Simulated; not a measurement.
# C4H5B2F at 3 levels of theory: results, times and hardware

C4H5B2F (SMILES BC1=CC=CB1F) has 12 atoms, and is taken here as neutral and with spin multiplicity 1. A run at the CCSD(T)/def2-SVP level (123 basis functions) took 9.6 s, on 2 threads of an Intel Xeon 6975P-C (Granite Rapids). Every run below took under ten seconds.

Neighbour distances include: B–F 1.32 Å, C–C 1.35 to 1.49 Å, B–C 1.53 to 1.59 Å, C–H 1.09 to 1.10 Å. Single points, computed with an electronic-structure code. Each one ran with 2 threads of an Intel Xeon 6975P-C (Granite Rapids).

| Method | Basis | Energy (hartree) | Correlation energy (hartree) | Wall time | Notes |
| --- | --- | --- | --- | --- | --- |
| MP2 | def2-TZVPP (287 functions) | −304.36935 | −1.04949 | 9.3 s | 7 frozen orbitals |
| CCSD(T) | def2-SVP (123 functions) | −303.90441 | −0.93119 | 9.6 s | 7 frozen orbitals |

No cost ratio is given, since the runs differ in settings.

Another geometry was used too. Neighbour distances include: B–F 1.31 Å, C–C 1.34 to 1.47 Å, B–C 1.54 to 1.59 Å, C–H 1.08 Å. Single point, computed with an electronic-structure code. Settings: def2-SVP (123 functions); no search from other starts. r²SCAN-D4 took 1.2 s on 2 threads of an Intel Xeon 6975P-C (Granite Rapids). Result: energy −304.56892 hartree, HOMO–LUMO gap 2.41 eV.

The CCSD(T)/def2-SVP run was launched with `dft run input.yaml --threads 2 --pin off --max-ram 5220MiB --events-out events.jsonl --progress --plain --runs-dir runs`.

Each time is the wall time of a single run on a shared host, where other jobs can slow it. The times of the program are those of a development build of December 2026. Unless noted, its times include a search for a lower state from other starts. The results hold for the settings shown, and need not be converged.
